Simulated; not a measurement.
BSiNH4F: results and run times by method

BSiNH4F (SMILES NB[SiH]F) has 8 atoms, and is taken here as neutral and with spin multiplicity 2. A run at the r²SCAN-D4/def2-SVP level (80 basis functions) needed 4.2 s, on 1 thread of an Arm Neoverse V1. Every run below took under ten seconds.

Neighbour distances include: Si–F 1.65 Å, B–Si 1.88 Å, B–N 1.41 Å, Si–H 1.45 Å. Single points, run with an electronic-structure code. Settings: unrestricted. Each one ran with 1 thread of an Arm Neoverse V1.

Method     Basis                    Energy (hartree)  Wall time  Notes
r²SCAN-D4  def2-SVP (80 functions)  −471.02743        4.2 s      no search from other starts
HF         STO-3G (28 functions)    −464.06298        0.20 s

No cost ratio is given, since the runs differ in settings.

The r²SCAN-D4/def2-SVP run was launched with:
    dft run input.yaml --threads 1 --pin off --max-ram 2610MiB --events-out events.jsonl --progress --plain --runs-dir runs

Each time is the wall time of a single run on a host shared with other jobs, which makes it rough. The program was a development build of December 2026, and later builds may differ in speed. Unless noted, its times include a search for a lower state from other starts. Results belong to these settings; their convergence is not shown here.
